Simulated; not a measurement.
# Timings for B16: PBE, PBE0 and more

B16 has 16 atoms, and is taken here with a charge of −1 and with spin multiplicity 2. A run at the PBE0-D4/def2-SVP level (224 basis functions) took 22 s, on 4 threads of an Arm Neoverse V2. Every run below took under a minute.

Neighbour distances: B–B 1.57 to 1.83 Å. Single points, computed with an electronic-structure code. Settings: def2-SVP (224 functions); unrestricted; no search from other starts. Hardware for each run: 4 threads of an Arm Neoverse V2.

| Method | Energy (hartree) | Wall time | Notes |
| --- | --- | --- | --- |
| PBE-D4 | −396.58325 | 7.5 s | started from an earlier run |
| PBE0-D4 | −396.62869 | 22 s |  |
| r²SCANh-D4 | −396.89644 | 28 s | started from an earlier run |

No ratio to PBE-D4 is drawn for PBE0-D4 or r²SCANh-D4, because of different settings or a start from an earlier run.

The PBE0-D4 run was launched with `dft run in.yaml --threads 4 --pin off --events-out ev --progress --plain --max-ram 6963MiB`.

Each time is the wall time of a single run on a shared host, where other jobs can slow it. The times of the program are those of a development build of December 2026. Results belong to these settings; their convergence is not shown here.
